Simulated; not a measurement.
# RuF3: results and run times by method

RuF3 has 4 atoms, and is taken here with a charge of +1 and with spin multiplicity 1. A run at the CCSD(T)/def2-TZVPP level (149 basis functions) finished in 33 s, on 4 threads of an Arm Neoverse V2, building on an earlier run. Every run below took under a minute.

Neighbour distances: Ru–F 1.82 Å. Single points, run with an electronic-structure code. Settings: no search from other starts; core potential; started from an earlier run. Each run used 4 threads of an Arm Neoverse V2.

| Method | Basis | Energy (hartree) | Correlation energy (hartree) | HOMO–LUMO gap (eV) | Wall time | Notes |
| --- | --- | --- | --- | --- | --- | --- |
| PBE-D4 | def2-TZVP (133 functions) | −393.92466 | – | – | 2.0 s |  |
| r²SCAN-D4 | def2-TZVP (133 functions) | −394.07667 | – | 0.08 | 9.0 s |  |
| PBE0-D4 | def2-TZVP (133 functions) | −393.83948 | – | 2.78 | 1.9 s |  |
| CCSD(T) | def2-TZVPP (149 functions) | −393.50571 | −1.37621 | – | 33 s | 3 frozen orbitals |

No ratio to PBE-D4/def2-TZVP is drawn for r²SCAN-D4/def2-TZVP, PBE0-D4/def2-TZVP or CCSD(T)/def2-TZVPP, because of different settings or a start from an earlier run.

The CCSD(T)/def2-TZVPP run was launched with `dft run in.yaml --threads 4 --pin off --events-out ev --progress --plain --max-ram 3916MiB`.

Times are wall-clock times, each measured once on a shared host, where other jobs can slow it. The program was a development build of December 2026, and later builds may differ in speed. Results belong to these settings; their convergence is not shown here.
